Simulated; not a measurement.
# Si2H4OF2 at 12 levels of theory: results, times and hardware

Si2H4OF2 has 9 atoms, and is taken here as neutral and with spin multiplicity 1. A run at the CCSD(T)/def2-TZVPP level (233 basis functions) took 1.7 min, on 4 threads of an Arm Neoverse V2. Every run below took under five minutes.

Neighbour distances: Si–F 1.63 Å, Si–O 1.69 to 2.15 Å, Si–H 1.48 Å, O–H 0.96 Å. The geometry need not be a minimum. Single points, run with an electronic-structure code. Hardware for each run: 4 threads of an Arm Neoverse V2.

| Method | Basis | Energy (hartree) | Correlation energy (hartree) | HOMO–LUMO gap (eV) | Wall time | Notes |
| --- | --- | --- | --- | --- | --- | --- |
| LDA | def2-TZVPP (233 functions) | −852.44024 | – | – | 0.85 s |  |
| PBE-D4 | def2-TZVPP (233 functions) | −856.01639 | – | – | 1.4 s |  |
| B97M-V | def2-TZVPP (233 functions) | −856.33997 | – | – | 7.0 s |  |
| r²SCAN-D4 | def2-TZVPP (233 functions) | −856.41261 | – | – | 2.8 s |  |
| HF | STO-3G (37 functions) | −843.48603 | – | – | 0.10 s |  |
| B3LYP-D4 | def2-TZVPP (233 functions) | −856.64519 | – | – | 1.9 s |  |
| PBE0-D4 | def2-TZVPP (233 functions) | −856.06970 | – | 6.03 | 5.5 s |  |
| ωB97M-V | def2-TZVPP (233 functions) | −856.47809 | – | – | 8.5 s |  |
| B2PLYP | def2-TZVPP (233 functions) | −856.19694 | – | – | 5.5 s | 13 frozen orbitals |
| MP2 | def2-QZVPP (431 functions) | −855.32861 | −1.06787 | – | 13 s | 13 frozen orbitals |
| RPA@PBE | def2-TZVPP (233 functions) | −855.71510 | −1.56072 | – | 4.7 s | 13 frozen orbitals |
| CCSD(T) | def2-TZVPP (233 functions) | −855.27168 | −1.04342 | – | 1.7 min | 13 frozen orbitals |

On like hardware and at like settings, B2PLYP/def2-TZVPP took about 4.1 times as long as PBE-D4/def2-TZVPP, RPA@PBE/def2-TZVPP about 3.5 times and CCSD(T)/def2-TZVPP about 74 times. No ratio to PBE-D4/def2-TZVPP is drawn for MP2/def2-QZVPP, since the runs differ in settings.

The CCSD(T)/def2-TZVPP run was launched with `dft run in.yaml --threads 4 --pin off --events-out ev --progress --plain --max-ram 9574MiB`.

Times are wall-clock times, each measured once on a host shared with other jobs, which makes it rough. The program was a development build of December 2026, and later builds may differ in speed. Unless noted, its times include a search for a lower state from other starts. The results hold for the settings shown, and need not be converged.
